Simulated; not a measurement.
# What LDA and CCSD(T) cost for C2H11BClNSi

C2H11BClNSi (SMILES C[B-](C)(Cl)[NH2+][SiH3]) has 17 atoms, and is taken here as neutral and with spin multiplicity 1. A run at the CCSD(T)/def2-SVP level (147 basis functions) took 19 s, on 4 threads of an Arm Neoverse V2.

Neighbour distances include: B–Cl 1.89 Å, Si–N 1.81 Å, B–N 1.66 Å, B–C 1.60 Å. Single points, run with an electronic-structure code. Each run used 4 threads of an Arm Neoverse V2.

| Method | Basis | Energy (hartree) | Correlation energy (hartree) | HOMO–LUMO gap (eV) | Dipole (D) | Wall time | Notes |
| --- | --- | --- | --- | --- | --- | --- | --- |
| LDA | def2-TZVPP (362 functions) | −908.12139 | – | 4.51 | – | 2.9 s |  |
| BLYP-D4 | def2-TZVPP (362 functions) | −912.23001 | – | 4.55 | – | 4.8 s |  |
| B97M-V | def2-TZVPP (362 functions) | −912.12038 | – | 5.14 | – | 22 s |  |
| r²SCAN-D4 | def2-TZVPP (362 functions) | −912.15305 | – | 5.33 | 5.05 | 11 s | also forces |
| HSE06-D4 | def2-TZVPP (362 functions) | −911.81585 | – | 5.98 | – | 8.5 s |  |
| PBE0-D4 | def2-TZVPP (362 functions) | −911.84180 | – | 6.75 | – | 8.5 s |  |
| r²SCANh-D4 | def2-TZVPP (362 functions) | −912.14590 | – | 6.09 | – | 13 s |  |
| PBE-QIDH | def2-TZVPP (362 functions) | −911.64636 | – | – | – | 12 s | 14 frozen orbitals |
| MP2 | def2-TZVPP (362 functions) | −910.90324 | −1.02293 | – | – | 7.5 s | 14 frozen orbitals |
| RPA@PBE | def2-TZVPP (362 functions) | −911.56306 | −1.75037 | – | – | 15 s | 14 frozen orbitals |
| CCSD(T) | def2-SVP (147 functions) | −910.35831 | −0.91499 | – | – | 19 s | 14 frozen orbitals |

At the same numerical settings on the same kind of machine, PBE-QIDH/def2-TZVPP took about 4.0 times as long as LDA/def2-TZVPP, MP2/def2-TZVPP about 2.6 times and RPA@PBE/def2-TZVPP about 5.2 times. No ratio to LDA/def2-TZVPP is drawn for r²SCAN-D4/def2-TZVPP or CCSD(T)/def2-SVP, since the runs differ in settings.

The CCSD(T)/def2-SVP run was launched with `dft run in.yaml --threads 4 --pin off --events-out ev --progress --plain --max-ram 11315MiB`.

Each time is the wall time of a single run on a shared host, where other jobs can slow it. The times of the program are those of a development build of December 2026. Unless noted, its times include a search for a lower state from other starts. Results belong to these settings; their convergence is not shown here.
